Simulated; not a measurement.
# Timings for LiCuO2: PBEsol and r²SCAN

The system is a crystal of composition LiCuO2. A relaxation of cell and atoms at the r²SCAN+rVV10 level (8 atoms, 8×8×8 k mesh) finished in 2.2 min, on 4 threads of an Arm Neoverse N1. Every run below took under five minutes.

Starting cell: 8 atoms, space group I-42d, edges of 5.504 Å, angles of 134.1°, 134.1° and 66.9°, 10.56 Å³ per atom. Relaxation of cell and atoms, computed with an electronic-structure code. Settings: plane waves to 500 eV with PAW; an 8×8×8 k mesh; no spin polarisation. r²SCAN+rVV10 took 2.2 min on 4 threads of an Arm Neoverse N1. Result: relaxed volume 10.42 Å³/atom, no gap.

Starting cell: 8 atoms, space group I-42d, edges of 5.165 Å, angles of 131.5°, 131.5° and 71.1°, 9.47 Å³ per atom. Relaxation of cell and atoms, computed with an electronic-structure code. Settings: plane waves to 420 eV with PAW; an 8×8×8 k mesh; no spin polarisation. PBEsol took 2.4 min on 4 threads of an Arm Neoverse N1. Result: relaxed volume 10.56 Å³/atom, no gap.

The r²SCAN+rVV10 run was launched with `dft run input.yaml --threads 4 --pin off --max-ram 4608MiB --backend cpu --events-out ev --progress --plain --runs-dir out`.

Each time is the wall time of a single run on a shared host, where other jobs can slow it. The program was a development build of December 2026, and later builds may differ in speed. Results belong to these settings; their convergence is not shown here.
